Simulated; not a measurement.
# How long does r²SCAN take for C16H11NS?

C16H11NS (SMILES C=c1c(=CC#Cn2cccc2)sc2ccccc12) has 29 atoms, and is taken here as neutral and with spin multiplicity 1. A run at the r²SCAN-D4/def2-SVP level (311 basis functions) needed 6.0 s, on 8 threads of an Arm Neoverse V2. Every run below took under ten seconds.

Neighbour distances: C–S 1.75 to 1.77 Å, C–N 1.33 to 1.37 Å, C–C 1.21 to 1.46 Å, C–H 1.07 to 1.08 Å. Single points, computed with an electronic-structure code. Each one ran with 8 threads of an Arm Neoverse V2.

| Method | Basis | Energy (hartree) | HOMO–LUMO gap (eV) | Wall time | Notes |
| --- | --- | --- | --- | --- | --- |
| r²SCAN-D4 | def2-SVP (311 functions) | −1068.14755 | 2.16 | 6.0 s | no search from other starts |
| HF | STO-3G (105 functions) | −1051.64281 | – | 0.99 s |  |

No ratio is drawn from the two times, since the runs differ in settings.

The r²SCAN-D4/def2-SVP run was launched with `dft run input.yaml --threads 8 --pin off --max-ram 13920MiB --events-out events.jsonl --progress --plain --runs-dir runs`.

Each time is the wall time of a single run on a shared host, where other jobs can slow it. The program was a development build of December 2026, and later builds may differ in speed. Unless noted, its times include a search for a lower state from other starts. Results belong to these settings; their convergence is not shown here.
